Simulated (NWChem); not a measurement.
# C3H5S at 2 levels of theory: results, times and hardware

C3H5S (SMILES [S]C1CC1) has 9 atoms, and is taken here as neutral and with spin multiplicity 2. A run at the B3LYP/6-31G* level (74 basis functions) took 48 s in NWChem, on 1 thread of an Intel Xeon 6975P-C (Granite Rapids). Every run below took under a minute.

Neighbour distances: C–S 1.76 Å, C–C 1.49 to 1.51 Å, C–H 1.08 Å. Single points with forces, computed with NWChem 7.3.0. Settings: unrestricted. Each one ran with 1 thread of an Intel Xeon 6975P-C (Granite Rapids).

| Method | Basis | Energy (hartree) | Dipole (D) | Wall time | Notes |
| --- | --- | --- | --- | --- | --- |
| HF | 3-21G (50 functions) | −511.37381 | 2.18 | 7.8 s |  |
| B3LYP | 6-31G* (74 functions) | −515.44902 | 2.39 | 48 s | Cartesian functions |

No cost ratio is given, since the runs differ in settings.

The B3LYP/6-31G* run was launched with `nwchem geom.nw > geom.out`.

Each time is the wall time of a single run on a shared host, where other jobs can slow it. Results belong to these settings; their convergence is not shown here.
